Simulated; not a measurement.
# What PBE and CCSD(T) cost for C2H8GeS

C2H8GeS (SMILES [CH3][GeH2][CH2]S) has 12 atoms, and is taken here as neutral and with spin multiplicity 1. A run at the CCSD(T)/def2-TZVPP level (264 basis functions) finished in 3.9 min, on 4 threads of an Arm Neoverse V1. Every run below took under five minutes.

Neighbour distances include: Ge–C 1.95 to 1.97 Å, C–S 1.81 Å, Ge–H 1.54 Å, S–H 1.34 Å. Single points, run with an electronic-structure code. Hardware for each run: 4 threads of an Arm Neoverse V1.

| Method | Basis | Energy (hartree) | Correlation energy (hartree) | HOMO–LUMO gap (eV) | Dipole (D) | Wall time | Notes |
| --- | --- | --- | --- | --- | --- | --- | --- |
| PBE-D4 | def2-TZVPP (264 functions) | −2555.66392 | – | 4.86 | 0.99 | 2.9 s | also forces |
| r²SCAN-D4 | def2-TZVPP (264 functions) | −2556.17827 | – | 5.44 | 1.08 | 6.0 s | also forces |
| PBE0-D4 | def2-TZVPP (264 functions) | −2555.76995 | – | 6.98 | – | 3.8 s |  |
| ωB97M-V | def2-TZVPP (264 functions) | −2556.06659 | – | 10.92 | 1.05 | 14 s | also forces |
| ωB97X-V | def2-TZVPP (264 functions) | −2555.99399 | – | 11.36 | – | 9.5 s |  |
| B2PLYP | def2-TZVPP (264 functions) | −2555.68642 | – | – | – | 6.5 s | 16 frozen orbitals |
| MP2 | def2-QZVPP (513 functions) | −2554.49386 | −1.10401 | – | – | 30 s | 16 frozen orbitals |
| CCSD(T) | def2-TZVPP (264 functions) | −2554.21894 | −0.88613 | – | – | 3.9 min | 16 frozen orbitals |

With matching settings and hardware, r²SCAN-D4/def2-TZVPP took about 2.1 times as long as PBE-D4/def2-TZVPP, and ωB97M-V/def2-TZVPP about 4.9 times. No ratio to PBE-D4/def2-TZVPP is drawn for the other higher levels, since the runs differ in settings.

The CCSD(T)/def2-TZVPP run was launched with `dft run in.yaml --threads 4 --pin off --events-out ev --progress --plain --max-ram 10444MiB`.

Each time is the wall time of a single run on a shared host, where other jobs can slow it. The program was a development build of December 2026, and later builds may differ in speed. Unless noted, its times include a search for a lower state from other starts. Results belong to these settings; their convergence is not shown here.
